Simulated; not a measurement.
# How long does HSE06 take for KHg5Br11?

The system is a crystal of composition KHg5Br11. A run at the HSE06 level (17 atoms, 2×2×4 k mesh) took 87 s, on one NVIDIA H100 GPU and 4 threads of an AMD EPYC 7R13 (Zen 3). Every run below took under five minutes.

Cell: 17 atoms, space group C2/m, edges of 9.543, 9.543 and 6.735 Å, angles of 107.1°, 107.1° and 101.8°, 31.25 Å³ per atom. Single points with forces, stress and bands on a path, run with an electronic-structure code. Settings: no spin polarisation. Hardware for each run: one NVIDIA H100 GPU and 4 threads of an AMD EPYC 7R13 (Zen 3).

| Method | Basis | k mesh | Gap (eV) | Pressure (GPa) | Largest force (eV/Å) | Wall time | Notes |
| --- | --- | --- | --- | --- | --- | --- | --- |
| PBE | PAW, 420 eV | 4×4×4 | 2.05 | 2.2 | 0.162 | 11 s | also fields on a grid |
| r²SCAN | PAW, 500 eV | 4×4×4 | 2.49 | 0.9 | 0.014 | 8.8 s |  |
| HSE06 | PAW, 420 eV | 2×2×4 | 3.18 | 1.1 | 0.148 | 87 s |  |
| PBE0 | PAW, 420 eV | 2×2×4 | 3.88 | 1.1 | 0.153 | 1.9 min |  |

No ratio to PBE is drawn for r²SCAN, HSE06 or PBE0, since the runs differ in settings.

Starting cell: 17 atoms, space group C2/m, edges of 9.665, 9.665 and 6.742 Å, angles of 107.2°, 107.2° and 101.7°, 32.07 Å³ per atom. Relaxation of cell and atoms, computed with an electronic-structure code. Settings: plane waves to 500 eV with PAW; a 4×4×4 k mesh; no spin polarisation. r²SCAN+rVV10 took 50 s on one NVIDIA H100 GPU and 4 threads of an AMD EPYC 7R13 (Zen 3). Result: relaxed volume 31.25 Å³/atom, gap 2.46 eV.

Each time is the wall time of a single run on a shared host, where other jobs can slow it. Other jobs may have used the GPU too. The program was a development build of December 2026, and later builds may differ in speed. Gaps are read on the k mesh, which can miss the band edges. The results hold for the settings shown, and need not be converged.
